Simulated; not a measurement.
# How long does MP2 take for AlNOCl?

AlNOCl (SMILES O=[N][Al][Cl]) has 4 atoms, and is taken here as neutral and with spin multiplicity 2. A run at the MP2/def2-TZVPP level (146 basis functions) took 18 s, on 1 thread of an Intel Xeon 6975P-C (Granite Rapids). Every run below took under a minute.

Neighbour distances: Al–Cl 2.11 Å, Al–N 1.87 Å, N–O 1.18 Å. Single points, run with an electronic-structure code. Settings: unrestricted. Hardware for each run: 1 thread of an Intel Xeon 6975P-C (Granite Rapids).
- PBE0 (def2-TZVPD, 166 functions; also forces): 27 s; energy −832.25983 hartree, dipole 1.56 D
- MP2 (def2-TZVPP, 146 functions; 12 frozen orbitals): 18 s; energy −831.43460 hartree, correlation energy −0.62716 hartree

No cost ratio is given, since the runs differ in settings. ⟨S²⟩ of the unrestricted determinant reaches 1.68, against 0.75 for a pure spin state.

Another geometry was used too. Neighbour distances: Al–Cl 2.03 Å, Al–N 1.82 Å, N–O 1.23 Å. Single point, computed with an electronic-structure code. Settings: def2-SVP (64 functions); unrestricted; no search from other starts. r²SCAN-D4 took 1.8 s on 1 thread of an Intel Xeon 6975P-C (Granite Rapids). Result: energy −832.11867 hartree.

⟨S²⟩ of the unrestricted determinant reaches 1.19, against 0.75 for a pure spin state.

The MP2/def2-TZVPP run was launched with `dft run input.yaml --threads 1 --pin off --max-ram 2610MiB --events-out events.jsonl --progress --plain --runs-dir runs`.

Times are wall-clock times, each measured once on a host shared with other jobs, which makes it rough. The program was a development build of December 2026, and later builds may differ in speed. Unless noted, its times include a search for a lower state from other starts. The results hold for the settings shown, and need not be converged.
